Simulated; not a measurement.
# The cost of calculations on BH4F

BH4F has 6 atoms, and is taken here as neutral and with spin multiplicity 1. A run at the CCSD(T)/def2-TZVPP level (118 basis functions) needed 3.1 s, on 2 threads of an Arm Neoverse V2. Every run below took under ten seconds.

Neighbour distances: F–H 0.93 Å, B–H 1.19 to 1.20 Å. No bond of normal length joins BH3 and HF, which come within 2.01 Å. Single points, run with an electronic-structure code. Each one ran with 2 threads of an Arm Neoverse V2.

| Method | Basis | Energy (hartree) | Correlation energy (hartree) | HOMO–LUMO gap (eV) | Wall time | Notes |
| --- | --- | --- | --- | --- | --- | --- |
| BLYP-D4 | def2-TZVPP (118 functions) | −127.08173 | – | – | 0.60 s |  |
| PBE-D4 | def2-TZVPP (118 functions) | −126.95736 | – | – | 0.55 s |  |
| B97M-V | def2-TZVPP (118 functions) | −127.07880 | – | – | 2.3 s |  |
| r²SCAN-D4 | def2-TZVPP (118 functions) | −127.04312 | – | – | 1.2 s |  |
| B3LYP-D4 | def2-TZVPP (118 functions) | −127.12469 | – | – | 0.65 s |  |
| PBE0-D4 | def2-TZVPP (118 functions) | −126.96916 | – | 8.53 | 0.60 s |  |
| ωB97M-V | def2-TZVPP (118 functions) | −127.05297 | – | – | 2.0 s |  |
| B2PLYP | def2-TZVPP (118 functions) | −127.02425 | – | – | 0.95 s | 2 frozen orbitals |
| MP2 | def2-QZVPP (234 functions) | −126.89461 | −0.42524 | – | 2.6 s | 2 frozen orbitals |
| RPA@PBE | def2-TZVPP (118 functions) | −127.09922 | −0.65796 | – | 1.0 s | 2 frozen orbitals |
| CCSD(T) | def2-TZVPP (118 functions) | −126.88887 | −0.42567 | – | 3.1 s | 2 frozen orbitals |

With matching settings and hardware, ωB97M-V/def2-TZVPP took about 0.87 times as long as B97M-V/def2-TZVPP, RPA@PBE/def2-TZVPP about 0.44 times and CCSD(T)/def2-TZVPP about 1.4 times. A ratio under one can come from fewer iterations or a quieter host. No ratio to B97M-V/def2-TZVPP is drawn for the other higher levels, because of different settings or a very short run.

The CCSD(T)/def2-TZVPP run was launched with `dft run in.yaml --threads 2 --pin off --events-out ev --progress --plain --max-ram 4352MiB`.

Each time is the wall time of a single run on a shared host, where other jobs can slow it. The times of the program are those of a development build of December 2026. Unless noted, its times include a search for a lower state from other starts. The results hold for the settings shown, and need not be converged.
